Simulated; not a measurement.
C4H8B2Si at 2 levels of theory: results, times and hardware

C4H8B2Si (SMILES BC1=C([SiH3])BC=C1) has 15 atoms, and is taken here as neutral and with spin multiplicity 1. A run at the r²SCAN-D4/def2-SVP level (142 basis functions) took 9.9 s, on 2 threads of an Intel Xeon at 2.5 GHz (Skylake/Cascade Lake).

Neighbour distances include: Si–C 1.88 Å, C–C 1.34 to 1.50 Å, B–C 1.54 to 1.60 Å, Si–H 1.47 Å. Single points, computed with an electronic-structure code. Each one ran with 2 threads of an Intel Xeon at 2.5 GHz (Skylake/Cascade Lake).

Method     Basis                     Energy (hartree)  HOMO–LUMO gap (eV)  Wall time  Notes
r²SCAN-D4  def2-SVP (142 functions)  −495.92922        1.61                9.9 s      no search from other starts
HF         STO-3G (47 functions)     −488.55317        –                   2.4 s

No ratio is drawn from the two times, since the runs differ in settings. A busy host probably lengthened the run of HF/STO-3G.

The r²SCAN-D4/def2-SVP run was launched with:
    dft run input.yaml --threads 2 --pin off --max-ram 5220MiB --events-out events.jsonl --progress --plain --runs-dir runs

Each time is the wall time of a single run on a shared host, where other jobs can slow it. The times of the program are those of a development build of December 2026. Unless noted, its times include a search for a lower state from other starts. Results belong to these settings; their convergence is not shown here.
